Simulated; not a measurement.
# BSi3NH10: results and run times by method

BSi3NH10 (SMILES [SiH3]BN([SiH3])[SiH3]) has 15 atoms, and is taken here as neutral and with spin multiplicity 3, which need not be its ground state. A run at the PBE0/def2-SVPD level (192 basis functions) needed 11 s, on 4 threads of an Arm Neoverse V1.

Neighbour distances include: Si–N 1.78 Å, B–Si 2.03 Å, B–N 1.42 Å, Si–H 1.49 to 1.50 Å. Single point, computed with an electronic-structure code. Settings: def2-SVPD (192 functions); unrestricted. PBE0 took 11 s on 4 threads of an Arm Neoverse V1. Result: energy −953.17035 hartree.

Another geometry was used too. Neighbour distances include: Si–N 1.76 Å, B–Si 1.96 Å, B–N 1.41 Å, Si–H 1.46 to 1.48 Å. Single point, run with an electronic-structure code. Settings: def2-SVP (132 functions); unrestricted; no search from other starts. r²SCAN-D4 took 3.6 s on 4 threads of an Arm Neoverse V1. Result: energy −953.50258 hartree.

The PBE0/def2-SVPD run was launched with `dft run input.yaml --threads 4 --pin off --max-ram 7830MiB --events-out events.jsonl --progress --plain --runs-dir runs`.

Times are wall-clock times, each measured once on a host shared with other jobs, which makes it rough. The program was a development build of December 2026, and later builds may differ in speed. Unless noted, its times include a search for a lower state from other starts. Results belong to these settings; their convergence is not shown here.
